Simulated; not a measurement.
# How long does r²SCAN take for BeSiH3OF?

BeSiH3OF (SMILES [BeH2-][O+]=[SiH]F) has 7 atoms, and is taken here as neutral and with spin multiplicity 1. A run at the r²SCAN-D4/def2-SVP level (70 basis functions) finished in 0.78 s, on 2 threads of an Intel Xeon at 2.7 GHz.

Neighbour distances include: Si–F 1.59 Å, Si–O 1.50 Å, Be–O 1.71 Å, Si–H 1.43 Å. Single points, run with an electronic-structure code. Hardware for each run: 2 threads of an Intel Xeon at 2.7 GHz.

| Method | Basis | Energy (hartree) | Wall time | Notes |
| --- | --- | --- | --- | --- |
| r²SCAN-D4 | def2-SVP (70 functions) | −480.77720 | 0.78 s | no search from other starts |
| HF | STO-3G (27 functions) | −473.65320 | 0.10 s |  |

No ratio is drawn from the two times, since the runs differ in settings.

The r²SCAN-D4/def2-SVP run was launched with `dft run input.yaml --threads 2 --pin off --max-ram 4350MiB --events-out events.jsonl --progress --plain --runs-dir runs`.

Times are wall-clock times, each measured once on a shared host, where other jobs can slow it. The program was a development build of December 2026, and later builds may differ in speed. Unless noted, its times include a search for a lower state from other starts. The results hold for the settings shown, and need not be converged.
